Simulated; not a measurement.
Ba7YSn8O23 at 2 levels of theory: results, times and hardware

The system is a supercell of composition Ba7YSn8O23. A run at the HSE06 level (39 atoms, 1×1×1 shifted k mesh) took 67 s, on one NVIDIA H100 GPU and 2 threads of an AMD EPYC 7R13 (Zen 3). Every run below took under five minutes.

Cell: 39 atoms, edges of 8.244 Å, angles of 90°, 14.37 Å³ per atom. Single point with forces, populations and analysis of states, computed with an electronic-structure code. Settings: plane waves to 420 eV with PAW; a 1×1×1 shifted k mesh; spin-polarised; symmetry off. HSE06 took 67 s on one NVIDIA H100 GPU and 2 threads of an AMD EPYC 7R13 (Zen 3). Result: gap 0.93 eV, largest force 0.290 eV/Å, net moment 1.00 μB.

At one k point in this cell, the results of HSE06 may be off.

Starting cell: 39 atoms, edges of 8.244 Å, angles of 90°, 14.37 Å³ per atom. Its atoms' positions may differ from those above. Relaxation of the atoms, run with an electronic-structure code. Further output: populations and fields on a grid. Settings: plane waves to 420 eV with PAW; a 1×1×1 shifted k mesh; spin-polarised; symmetry off. PBEsol took 34 s on one NVIDIA H100 GPU and 2 threads of an AMD EPYC 7R13 (Zen 3). Result: gap 0.16 eV, net moment 1.00 μB.

The HSE06 run was launched with:
    dft run in.yaml --threads 2 --pin off --max-ram 30400MiB --runs-dir r --events-out ev --progress --plain --backend cuda --devices 0, --max-vram 18GiB

Each time is the wall time of a single run on a host shared with other jobs, which makes it rough. Other jobs may have used the GPU too. The times of the program are those of a development build of December 2026. With spin, its times can include a search for a lower state. Gaps lie between the cell's highest filled and lowest empty level on the k mesh. The 1×1×1 mesh is coarse, and a denser one would cost more. Results belong to these settings; their convergence is not shown here.
